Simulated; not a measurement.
What r²SCAN and CCSD(T) cost for CHBClIn2

CHBClIn2 (SMILES [BH][C]1[In][Cl]->[In]1) has 6 atoms, and is taken here as neutral and with spin multiplicity 2. A run at the CCSD(T)/def2-SVP level (103 basis functions) finished in 60 s, on 2 threads of an Arm Neoverse V1. Every run below took under five minutes.

Neighbour distances: In–Cl 2.69 Å, In–C 2.26 Å, B–C 1.39 Å, B–H 1.19 Å. Single points, run with an electronic-structure code. Settings: unrestricted; core potential. Each run used 2 threads of an Arm Neoverse V1.

Method   Basis                       Energy (hartree)  Correlation energy (hartree)  Dipole (D)  Wall time  Notes
PBE0     def2-TZVPD (241 functions)  −903.84467        –                             2.06        36 s       also forces
MP2      def2-TZVPP (218 functions)  −902.07953        −0.97191                      –           64 s       15 frozen orbitals
CCSD(T)  def2-SVP (103 functions)    −901.40713        −0.53674                      –           60 s       15 frozen orbitals

No ratio to PBE0/def2-TZVPD is drawn for MP2/def2-TZVPP or CCSD(T)/def2-SVP, since the runs differ in settings.

Another geometry was used too. Neighbour distances: In–Cl 2.64 Å, In–C 2.44 Å, B–C 1.39 Å, B–H 1.16 Å. Single point, computed with an electronic-structure code. Settings: def2-SVP (103 functions); unrestricted; no search from other starts; core potential. r²SCAN-D4 took 6.0 s on 2 threads of an Arm Neoverse V1. Result: energy −903.90857 hartree.

The CCSD(T)/def2-SVP run was launched with:
    dft run input.yaml --threads 2 --pin off --max-ram 4350MiB --events-out events.jsonl --progress --plain --runs-dir runs

Each time is the wall time of a single run on a shared host, where other jobs can slow it. The program was a development build of December 2026, and later builds may differ in speed. Unless noted, its times include a search for a lower state from other starts. Results belong to these settings; their convergence is not shown here.
